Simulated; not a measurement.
# What PBE and r²SCAN cost for LiTiO2

The system is a crystal of composition LiTiO2. A run at the r²SCAN level (16 atoms, 7×7×7 k mesh) finished in 2.6 min, on 1 thread of an Arm Neoverse V1.

Cell: 16 atoms, space group Fd-3m, edges of 5.868 Å, angles of 60°, 8.93 Å³ per atom. Single points with forces, stress, populations and field gradients, computed with an electronic-structure code. Settings: a 7×7×7 k mesh; spin-polarised. Hardware for each run: 1 thread of an Arm Neoverse V1.

| Method | Basis | Gap (eV) | Pressure (GPa) | Largest force (eV/Å) | Net moment (μB) | Wall time | Notes |
| --- | --- | --- | --- | --- | --- | --- | --- |
| PBE | PAW, 420 eV | none | 4.2 | 0.161 | 0.00 | 70 s | also fields on a grid |
| r²SCAN | PAW, 500 eV | none | 1.7 | 0.025 | 3.22 | 2.6 min |  |

No ratio is drawn from the two times, since the runs differ in settings.

The r²SCAN run was launched with `dft run input.yaml --threads 1 --pin off --max-ram 2560MiB --backend cpu --events-out ev --progress --plain --runs-dir out`.

Each time is the wall time of a single run on a host shared with other jobs, which makes it rough. The program was a development build of December 2026, and later builds may differ in speed. With spin, its times can include a search for a lower state. Some runs may not have reached the lowest state. Results belong to these settings; their convergence is not shown here.
